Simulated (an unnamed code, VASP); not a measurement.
# How long does r²SCAN take for LaS2?

The system is a crystal of composition LaS2. A relaxation of cell and atoms at the r²SCAN+rVV10 level (6 atoms, 6×6×4 k mesh) needed 2.0 h in VASP, with 1 MPI rank on an Intel Xeon (Emerald Rapids).

Starting cell: 6 atoms, space group C2/m, edges of 4.683, 4.683 and 9.068 Å, angles of 113.9°, 113.9° and 59.3°, 25.21 Å³ per atom. Relaxation of cell and atoms, computed with VASP 6.6.1. Settings: plane waves to 550 eV with PAW (La, S); a 6×6×4 k mesh; no spin polarisation. r²SCAN+rVV10 took 2.0 h with 1 MPI rank on an Intel Xeon (Emerald Rapids). Result: relaxed volume 25.97 Å³/atom, gap 0.05 eV.

The time of r²SCAN+rVV10 includes a first relaxation with PBE, which took 24 min.

Starting cell: 6 atoms, space group P1, edges of 4.686, 4.581 and 9.078 Å, angles of 112.8°, 113.1° and 60.8°, 25.28 Å³ per atom. Relaxation of cell and atoms, computed with the unnamed code. Settings: plane waves to 420 eV with PAW; a 4×4×2 k mesh; no spin polarisation; PBEsol. Result: relaxed volume 24.85 Å³/atom, gap 1.79 eV.

Each step of the r²SCAN+rVV10 run was launched with `mpirun -np 1 vasp_std > vasp.out`.

Times are wall-clock times, each measured once on a host shared with other jobs, which makes it rough. Gaps are read on the k mesh, which can miss the band edges. Results belong to these settings; their convergence is not shown here.
